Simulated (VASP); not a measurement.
# How long does r²SCAN take for Pt?

The system is a crystal of composition Pt. A relaxation of cell and atoms at the r²SCAN level (3 atoms, 6×6×6 k mesh) finished in 56 min in VASP, with 1 MPI rank on an AMD EPYC (Zen 5).

Starting cell: 3 atoms, space group R-3m, edges of 7.392 Å, angles of 23.2°, 18.37 Å³ per atom. Relaxations of cell and atoms, computed with VASP 6.6.1. Settings: plane waves to 600 eV with PAW (Pt); a 6×6×6 k mesh; no spin polarisation.

| Method | Relaxed volume (Å³/atom) | Gap (eV) | Wall time | Hardware |
| --- | --- | --- | --- | --- |
| PBEsol | 15.02 | none | 19 min | 1 MPI rank, Intel Xeon Platinum 8488C (Sapphire Rapids) |
| r²SCAN | 15.34 | none | 56 min | 1 MPI rank, AMD EPYC (Zen 5) |

No ratio is drawn from the two times, since the runs differ in hardware. The cell relaxes to 15.34 Å³ per atom with r²SCAN, against 15.02 with PBEsol. The time of r²SCAN includes a first step with PBE, which took 98 s.

Each step of the r²SCAN run was launched with `mpirun -np 1 vasp_std > vasp.out`.

Times are wall-clock times, each measured once on a host shared with other jobs, which makes it rough. Results belong to these settings; their convergence is not shown here.
